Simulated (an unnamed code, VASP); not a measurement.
How long does G₀W₀@PBE take for LiF?

The system is a crystal of composition LiF. A run at the G₀W₀@PBE level (4 atoms, 6×6×4 k mesh) needed 2.0 min in the unnamed code, on 2 threads of an Intel Xeon at 2.7 GHz.

Cell: 4 atoms, space group P6_3/mmc, edges of 2.776, 2.776 and 4.783 Å, angles of 90°, 90° and 120°, 7.98 Å³ per atom. Single points, run with the unnamed code. Settings: no spin polarisation.

Method      Basis                                k mesh  Gap (eV)  Pressure (GPa)  Correlation energy (eV/atom)  Wall time  Hardware                                            Notes
PBE         PAW, 420 eV                          9×9×4   9.21      4.4             –                             0.75 s     4 threads, Arm Neoverse N1                          also forces, stress and fields on a grid
r²SCAN      PAW, 500 eV                          9×9×4   10.19     0.0             –                             1.6 s      2 threads, Arm Neoverse V1                          also forces and stress
HSE06       PAW, 420 eV                          6×6×4   11.54     1.2             –                             20 s       4 threads, Arm Neoverse N1                          also forces, stress and bands on a path
RPA@PBE     norm-conserving potentials, 1320 eV  6×6×4   –         –               −7.606                        18 min     1 × NVIDIA H100 + 2 threads, AMD EPYC 7R13 (Zen 3)  response to 418 eV, extrapolated; also fields on a grid
G₀W₀@HSE06  PAW, 420 eV                          6×6×4   14.38     –               –                             65 s       2 threads, Intel Xeon at 2.7 GHz                    120 empty bands; screening to 140 eV; contour deformation
G₀W₀@LDA    PAW, 420 eV                          6×6×4   13.37     –               –                             29 s       2 threads, Intel Xeon at 2.7 GHz                    120 empty bands; screening to 140 eV; contour deformation
G₀W₀@PBE    PAW, 420 eV                          6×6×4   13.59     –               –                             2.0 min    2 threads, Intel Xeon at 2.7 GHz                    220 empty bands; screening to 210 eV; contour deformation

No ratio to PBE is drawn for the higher levels, since the runs differ in hardware or settings. The 14.38 eV of G₀W₀@HSE06 is a quasiparticle gap; its starting point has 11.54 eV. A busy host probably lengthened the run of RPA@PBE.

Starting cell: 4 atoms, space group P6_3/mmc, edges of 3.329, 3.329 and 4.096 Å, angles of 90°, 90° and 120°, 9.83 Å³ per atom. Relaxations of cell and atoms, run with VASP 6.6.1. Settings: plane waves to 600 eV with PAW (F, Li_sv); a 12×12×6 k mesh; no spin polarisation. Each run used 1 MPI rank on an Intel Xeon Platinum 8259CL (Cascade Lake).

Method  Relaxed volume (Å³/atom)  Gap (eV)
LDA     8.68                      7.89
r²SCAN  9.20                      8.72

The cell relaxes to 9.20 Å³ per atom with r²SCAN, against 8.68 with LDA.

Starting cell: 4 atoms, space group P6_3/mmc, edges of 2.776, 2.776 and 4.783 Å, angles of 90°, 90° and 120°, 7.98 Å³ per atom. Relaxation of cell and atoms, run with VASP 6.6.1. Settings: plane waves to 600 eV with PAW (F, Li_sv); a 6×6×4 k mesh; no spin polarisation. HSE06 result: relaxed volume 8.05 Å³/atom, gap 11.44 eV.

The G₀W₀@PBE run was launched with:
    dft run input.yaml --threads 2 --pin off --max-ram 3686MiB --backend cpu --events-out ev --progress --plain --runs-dir out

Times are wall-clock times, each measured once on a shared host, where other jobs can slow it. Other jobs may have used the GPU too. The times of the unnamed code are those of a development build of December 2026. Gaps are read on the k mesh, which can miss the band edges. Results belong to these settings; their convergence is not shown here.
